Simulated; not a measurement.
The cost of calculations on GaAlSiNH3

GaAlSiNH3 has 7 atoms, and is taken here as neutral and with spin multiplicity 1. A run at the r²SCAN-D4/def2-SVP level (97 basis functions) took 2.9 s, on 1 thread of an Intel Xeon Platinum 8259CL (Cascade Lake). Every run below took under ten seconds.

Neighbour distances: Al–Si 2.48 Å, Si–N 1.63 Å, N–H 1.01 Å. No bond of normal length joins AlSiNH, Ga, H and H, which come within 2.21 Å. Single points, run with an electronic-structure code. Hardware for each run: 1 thread of an Intel Xeon Platinum 8259CL (Cascade Lake).

Method     Basis                    Energy (hartree)  Wall time  Notes
r²SCAN-D4  def2-SVP (97 functions)  −2512.68658       2.9 s      no search from other starts
HF         STO-3G (44 functions)    −2480.61136       2.3 s

No ratio is drawn from the two times, since the runs differ in settings.

The r²SCAN-D4/def2-SVP run was launched with:
    dft run input.yaml --threads 1 --pin off --max-ram 2610MiB --events-out events.jsonl --progress --plain --runs-dir runs

Times are wall-clock times, each measured once on a shared host, where other jobs can slow it. The times of the program are those of a development build of December 2026. Unless noted, its times include a search for a lower state from other starts. The results hold for the settings shown, and need not be converged.
